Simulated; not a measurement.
# The cost of calculations on CdBiO2I

The system is a crystal of composition CdBiO2I. A run at the HSE06 level (5 atoms, 6×6×6 k mesh) finished in 4.3 min, on 4 threads of an Arm Neoverse V2. Every run below took under five minutes.

Cell: 5 atoms, space group I4mm, edges of 7.093 Å, angles of 147.6°, 147.6° and 46.4°, 20.36 Å³ per atom. Single points with forces, stress and bands on a path, run with an electronic-structure code. Settings: no spin polarisation. Each run used 4 threads of an Arm Neoverse V2.
- PBE (plane waves to 420 eV with PAW; 10×10×10 mesh): 14 s; gap 1.68 eV, pressure 3.9 GPa, largest force 0.504 eV/Å
- r²SCAN (plane waves to 500 eV with PAW; 10×10×10 mesh; also fields on a grid): 24 s; gap 2.16 eV, pressure 1.2 GPa, largest force 0.014 eV/Å
- HSE06 (plane waves to 420 eV with PAW; 6×6×6 mesh): 4.3 min; gap 2.52 eV, pressure 0.5 GPa, largest force 0.293 eV/Å
- PBE0 (plane waves to 420 eV with PAW; 6×6×6 mesh): 4.3 min; gap 3.17 eV, pressure 0.5 GPa, largest force 0.301 eV/Å

No ratio to PBE is drawn for r²SCAN, HSE06 or PBE0, since the runs differ in settings.

Starting cell: 5 atoms, space group I4mm, edges of 7.066 Å, angles of 147.3°, 147.3° and 46.9°, 20.52 Å³ per atom. Relaxations of cell and atoms, run with an electronic-structure code. Settings: an 8×8×8 k mesh; no spin polarisation. Hardware for each run: 4 threads of an Intel Xeon Platinum 8375C (Ice Lake).
- PBE-D4 (plane waves to 420 eV with PAW): 15 s; relaxed volume 20.51 Å³/atom, gap 1.66 eV
- r²SCAN+rVV10 (plane waves to 500 eV with PAW): 93 s; relaxed volume 20.36 Å³/atom, gap 2.13 eV

No ratio is drawn from the two times, since the runs differ in settings.

The HSE06 run was launched with `dft run input.yaml --threads 4 --pin off --max-ram 5529MiB --backend cpu --events-out ev --progress --plain --runs-dir out`.

Each time is the wall time of a single run on a shared host, where other jobs can slow it. The times of the program are those of a development build of December 2026. Gaps are read on the k mesh, which can miss the band edges. Results belong to these settings; their convergence is not shown here.
